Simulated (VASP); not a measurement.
# Sn2: results and run times by method

The system is a slab of composition Sn2. A run at the HSE06-D3(BJ) level (2 atoms, 6×6×1 k mesh) finished in 24 min in VASP, with 1 MPI rank on an Intel Xeon.

Cell: 2 atoms, edges of 4.641, 4.641 and 28.000 Å, angles of 90°, 90° and 120°. Single points with forces and stress, run with VASP 6.6.1. Settings: no spin polarisation.

| Method | Basis | k mesh | Gap (eV) | Largest force (eV/Å) | Wall time | Hardware | Notes |
| --- | --- | --- | --- | --- | --- | --- | --- |
| PBE-D3(BJ) | PAW (Sn_d), 520 eV | 12×12×1 | none | 0.006 | 8.4 min | 1 MPI rank, Intel Xeon Platinum 8259CL (Cascade Lake) |  |
| HSE06-D3(BJ) | PAW (Sn_d), 400 eV | 6×6×1 | none | 0.135 | 24 min | 1 MPI rank, Intel Xeon | also fields on a grid |

No ratio is drawn from the two times, since the runs differ in hardware and settings. The time of HSE06-D3(BJ) includes a first step with PBE, which took 62 s.

Each step of the HSE06-D3(BJ) run was launched with `mpirun -np 1 vasp_std > vasp.out`.

Times are wall-clock times, each measured once on a host shared with other jobs, which makes it rough. The results hold for the settings shown, and need not be converged.
